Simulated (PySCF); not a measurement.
# Timings for C2H12B2N2: KT2 and PBE0

C2H12B2N2 has 18 atoms, and is taken here as neutral and with spin multiplicity 1. An NMR calculation at the PBE0/pcSseg-1 level (162 basis functions) needed 23 s in PySCF, on 1 thread of an Arm Neoverse V2. Every run below took under a minute.

Neighbour distances include: C–N 1.46 Å, B–N 1.60 Å, N–H 1.02 Å, C–H 1.10 Å. NMR calculations, computed with PySCF 2.14.0 (with in-house routines). Settings: pcSseg-1 (162 functions); density fitting. Each one ran with 1 thread of an Arm Neoverse V2.

| Method | Mean C shielding (ppm) | Mean H shielding (ppm) | HOMO–LUMO gap (eV) | Wall time | Notes |
| --- | --- | --- | --- | --- | --- |
| KT2 | 139.2 | 28.64 | 6.65 | 24 s |  |
| PBE0 | 141.8 | 28.84 | 8.85 | 23 s | also field gradients and fields on a grid |

No cost ratio is given, since the runs differ in settings.

Times are wall-clock times, each measured once on a shared host, where other jobs can slow it. The results hold for the settings shown, and need not be converged.
